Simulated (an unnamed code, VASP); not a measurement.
# CoCl2: results and run times by method

The system is a crystal of composition CoCl2. A relaxation of cell and atoms at the r²SCAN level (3 atoms, 8×8×8 k mesh) finished in 41 s in the unnamed code, on 1 thread of a virtual AMD Turin (Zen 5).

Starting cell: 3 atoms, space group Fm-3m, edges of 4.361 Å, angles of 60°, 19.55 Å³ per atom. Relaxation of cell and atoms, computed with the unnamed code. Further output: populations. Settings: plane waves to 500 eV with PAW; an 8×8×8 k mesh; spin-polarised. r²SCAN took 41 s on 1 thread of a virtual AMD Turin (Zen 5). Result: relaxed volume 19.05 Å³/atom, gap 1.71 eV, net moment 3.00 μB.

Another cell: 3 atoms, space group Fm-3m, edges of 4.330 Å, angles of 60°, 19.14 Å³ per atom. Single point with populations, computed with VASP 6.6.1. Settings: plane waves to 520 eV with PAW (Cl, Co); a 5×5×5 k mesh; spin-polarised; PBEsol+U (U = 7 eV on Co). Result: gap 2.80 eV, pressure −0.5 GPa, net moment 3.00 μB.

The r²SCAN run was launched with `dft run input.yaml --threads 1 --pin off --max-ram 2560MiB --backend cpu --events-out ev --progress --plain --runs-dir out`.

Times are wall-clock times, each measured once on a shared host, where other jobs can slow it. The times of the unnamed code are those of a development build of December 2026. With spin, its times can include a search for a lower state. Gaps are read on the k mesh, which can miss the band edges. Some runs may not have reached the lowest state. The results hold for the settings shown, and need not be converged.
